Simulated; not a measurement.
# C4H5BrOSi at 3 levels of theory: results, times and hardware

C4H5BrOSi (SMILES O[Si]1(Br)C=CC=C1) has 12 atoms, and is taken here as neutral and with spin multiplicity 1. A run at the CCSD(T)/def2-SVP level (145 basis functions) finished in 51 s, on 2 threads of an Arm Neoverse V2.

Neighbour distances include: Si–Br 2.24 Å, Si–O 1.65 Å, Si–C 1.86 to 1.87 Å, C–C 1.35 to 1.49 Å. Single points, run with an electronic-structure code. Hardware for each run: 2 threads of an Arm Neoverse V2.

| Method | Basis | Energy (hartree) | Correlation energy (hartree) | Wall time | Notes |
| --- | --- | --- | --- | --- | --- |
| MP2 | def2-TZVPP (315 functions) | −3092.02658 | −1.25100 | 16 s | 19 frozen orbitals |
| CCSD(T) | def2-SVP (145 functions) | −3091.18096 | −1.09790 | 51 s | 19 frozen orbitals |

No cost ratio is given, since the runs differ in settings.

Another geometry was used too. Neighbour distances include: Si–Br 2.23 Å, Si–O 1.62 Å, Si–C 1.88 Å, C–C 1.34 to 1.46 Å. Single point, computed with an electronic-structure code. Settings: def2-SVP (145 functions); no search from other starts. r²SCAN-D4 took 3.6 s on 2 threads of an Arm Neoverse V2. Result: energy −3093.63108 hartree, HOMO–LUMO gap 3.32 eV.

The CCSD(T)/def2-SVP run was launched with `dft run input.yaml --threads 2 --pin off --max-ram 5220MiB --events-out events.jsonl --progress --plain --runs-dir runs`.

Times are wall-clock times, each measured once on a shared host, where other jobs can slow it. The times of the program are those of a development build of December 2026. Unless noted, its times include a search for a lower state from other starts. Results belong to these settings; their convergence is not shown here.
